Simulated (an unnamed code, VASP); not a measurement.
# What PBE and HSE06 cost for W2C

The system is a crystal of composition W2C. A run at the HSE06 level (3 atoms, 6×6×3 k mesh) took 29 min in VASP, with 1 MPI rank on an Intel Xeon 6975P-C (Granite Rapids).

Cell: 3 atoms, space group P-3m1, edges of 3.070, 3.070 and 4.678 Å, angles of 90°, 90° and 120°, 12.73 Å³ per atom. Single points with forces and stress, computed with VASP 6.6.1. Settings: no spin polarisation.
- PBE (plane waves to 520 eV with PAW (C, W_sv); 10×10×6 mesh; also fields on a grid): 29 s with 1 MPI rank on an AMD EPYC 9R45 (Zen 5); no gap, pressure −1.0 GPa, largest force 0.054 eV/Å
- r²SCAN (plane waves to 660 eV with PAW (C, W_sv); 6×6×4 mesh): 80 s with 1 MPI rank on an Intel Xeon 6975P-C (Granite Rapids); no gap, pressure −3.4 GPa, largest force 0.195 eV/Å
- HSE06 (plane waves to 520 eV with PAW (C, W_sv); 6×6×3 mesh): 29 min with 1 MPI rank on an Intel Xeon 6975P-C (Granite Rapids); no gap, pressure −9.8 GPa, largest force 0.244 eV/Å

No ratio to PBE is drawn for r²SCAN or HSE06, since the runs differ in hardware and settings. The times of r²SCAN and HSE06 include a first step with PBE, which took 24 s and 6.2 s.

The cell is the same as above. Single points with forces and stress, run with the unnamed code. Settings: a 10×10×6 k mesh; no spin polarisation.
- LDA (all-electron LAPW): no gap, pressure −15.4 GPa, largest force 0.282 eV/Å
- r²SCAN (plane waves to 500 eV with PAW): no gap, pressure −6.1 GPa, largest force 0.031 eV/Å

Starting cell: 9 atoms, space group P-3m1, edges of 4.652, 5.283 and 5.283 Å, angles of 120°, 90° and 90°, 12.49 Å³ per atom. Relaxation of cell and atoms, run with the unnamed code. Further output: fields on a grid. Settings: plane waves to 500 eV with PAW; an 8×12×12 k mesh; no spin polarisation. r²SCAN result: relaxed volume 12.49 Å³/atom, no gap.

Each step of the HSE06 run was launched with `mpirun -np 1 vasp_std > vasp.out`.

Each time is the wall time of a single run on a shared host, where other jobs can slow it. The unnamed code was a development build of December 2026. The results hold for the settings shown, and need not be converged.
